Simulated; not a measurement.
# What PBE and r²SCAN cost for NbSiO4

The system is a crystal of composition NbSiO4. A run at the r²SCAN level (6 atoms, 8×8×12 k mesh) needed 39 s, on 1 thread of an AMD EPYC (Zen 3). Every run below took under five minutes.

Cell: 6 atoms, space group Cmmm, edges of 4.614, 4.614 and 2.785 Å, angles of 90°, 90° and 90.9°, 9.88 Å³ per atom. Single points with forces and stress, run with an electronic-structure code. Settings: an 8×8×12 k mesh; no spin polarisation. Each one ran with 1 thread of an AMD EPYC (Zen 3).

| Method | Basis | Gap (eV) | Pressure (GPa) | Largest force (eV/Å) | Wall time | Notes |
| --- | --- | --- | --- | --- | --- | --- |
| PBE | PAW, 420 eV | none | 0.0 | 0.001 | 1.8 min | also bands on a path, DOS, Bader charges, populations and fields on a grid |
| r²SCAN | PAW, 500 eV | none | −6.5 | 0.212 | 39 s |  |

No ratio is drawn from the two times, since the runs differ in settings.

The r²SCAN run was launched with `dft run input.yaml --threads 1 --pin off --max-ram 2560MiB --backend cpu --events-out ev --progress --plain --runs-dir out`.

Times are wall-clock times, each measured once on a host shared with other jobs, which makes it rough. The times of the program are those of a development build of December 2026. The results hold for the settings shown, and need not be converged.
